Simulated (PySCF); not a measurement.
# The cost of calculations on C2H12O2Si3

C2H12O2Si3 (SMILES CC[SiH](O[SiH3])O[SiH3]) has 19 atoms, and is taken here as neutral and with spin multiplicity 1. An NMR calculation at the PBE0/def2-SVP level (170 basis functions) took 21 s in PySCF, on 1 thread of an Arm Neoverse V1. Every run below took under a minute.

Neighbour distances include: Si–O 1.62 Å, Si–C 1.90 Å, C–C 1.53 Å, Si–H 1.46 Å. NMR calculations, computed with PySCF 2.14.0 (with in-house routines). Settings: density fitting. Each run used 1 thread of an Arm Neoverse V1.
- LDA (pcSseg-1, 200 functions): 35 s; mean C shielding 173.5 ppm, mean H shielding 27.51 ppm, HOMO–LUMO gap 5.47 eV
- PBE0 (def2-SVP, 170 functions): 21 s; mean C shielding 187.3 ppm, mean H shielding 28.42 ppm, HOMO–LUMO gap 8.11 eV

No ratio is drawn from the two times, since the runs differ in settings.

Each time is the wall time of a single run on a shared host, where other jobs can slow it. Results belong to these settings; their convergence is not shown here.
